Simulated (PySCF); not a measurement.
# Timings for C4H8F2O2Si: KT3 and PBE0

C4H8F2O2Si (SMILES O=C(O[SiH3])C(CF)CF) has 17 atoms, and is taken here as neutral and with spin multiplicity 1. An NMR calculation at the PBE0/pcSseg-1 level (200 basis functions) took 28 s in PySCF, on 1 thread of an Arm Neoverse V1.

Neighbour distances include: Si–O 1.72 Å, C–F 1.37 Å, C–O 1.21 to 1.33 Å, C–C 1.51 to 1.52 Å. NMR calculations, computed with PySCF 2.14.0 (with in-house routines). Settings: pcSseg-1 (200 functions); density fitting. Each one ran with 1 thread of an Arm Neoverse V1.

| Method | Mean C shielding (ppm) | Mean H shielding (ppm) | HOMO–LUMO gap (eV) | Wall time | Notes |
| --- | --- | --- | --- | --- | --- |
| KT3 | 89.8 | 26.82 | 5.59 | 43 s |  |
| PBE0 | 87.1 | 26.58 | 8.28 | 28 s | continuum solvent, dimethylsulfoxide |

No ratio is drawn from the two times, since the runs differ in settings.

Times are wall-clock times, each measured once on a shared host, where other jobs can slow it. Results belong to these settings; their convergence is not shown here.
